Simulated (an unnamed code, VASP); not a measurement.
What r²SCAN cost for Mg6F12

The system is a slab of composition Mg6F12. A relaxation of the atoms at the r²SCAN level (18 atoms, 4×4×1 k mesh) finished in 92 s in the unnamed code, on 4 threads of an Intel Xeon at 2.7 GHz.

Starting cell: 18 atoms, edges of 4.625, 5.541 and 20.636 Å, angles of 90°. Relaxation of the atoms, run with the unnamed code. Settings: plane waves to 500 eV with PAW (an earlier set); a 4×4×1 k mesh; no spin polarisation. r²SCAN took 92 s on 4 threads of an Intel Xeon at 2.7 GHz. Result: gap 6.99 eV.

Another structure of this composition, at the start: 18 atoms, edges of 3.097, 6.642 and 23.259 Å, angles of 90°. Relaxation of the atoms, computed with VASP 6.6.1. Settings: plane waves to 520 eV with PAW (F, Mg); an 8×4×1 k mesh; no spin polarisation; PBE. Result: gap 5.75 eV.

The r²SCAN run was launched with:
    dft run input.yaml --threads 4 --pin off --max-ram 12288MiB --backend cpu --events-out ev --progress --plain --runs-dir out

Each time is the wall time of a single run on a shared host, where other jobs can slow it. The times of the unnamed code are those of a development build of December 2026. Gaps lie between the cell's highest filled and lowest empty level on the k mesh. The results hold for the settings shown, and need not be converged.
